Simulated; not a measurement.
# CH3GaMg: results and run times by method

CH3GaMg (SMILES [CH2]1[Mg][GaH]1) has 6 atoms, and is taken here as neutral and with spin multiplicity 1. A run at the CCSD(T)/def2-TZVPP level (153 basis functions) needed 33 s, on 2 threads of an Arm Neoverse V2. Every run below took under a minute.

Neighbour distances include: Mg–Ga 2.55 Å, Ga–C 1.96 Å, Mg–C 2.14 Å, Ga–H 1.58 Å. Single points, run with an electronic-structure code. Settings: def2-TZVPP (153 functions). Hardware for each run: 2 threads of an Arm Neoverse V2.

| Method | Energy (hartree) | Correlation energy (hartree) | HOMO–LUMO gap (eV) | Wall time | Notes |
| --- | --- | --- | --- | --- | --- |
| PBE-D4 | −2164.31563 | – | – | 1.5 s |  |
| r²SCAN-D4 | −2164.71693 | – | – | 3.5 s |  |
| B3LYP-D4 | −2164.86145 | – | – | 2.0 s |  |
| PBE0-D4 | −2164.37154 | – | 2.66 | 2.0 s |  |
| ωB97M-V | −2164.63145 | – | – | 8.5 s |  |
| CCSD(T) | −2163.04173 | −0.65415 | – | 33 s | 11 frozen orbitals |

With matching settings and hardware, r²SCAN-D4 took about 2.3 times as long as PBE-D4, ωB97M-V about 5.7 times and CCSD(T) about 22 times.

The CCSD(T) run was launched with `dft run in.yaml --threads 2 --pin off --events-out ev --progress --plain --max-ram 4352MiB`.

Times are wall-clock times, each measured once on a host shared with other jobs, which makes it rough. The times of the program are those of a development build of December 2026. Unless noted, its times include a search for a lower state from other starts. Results belong to these settings; their convergence is not shown here.
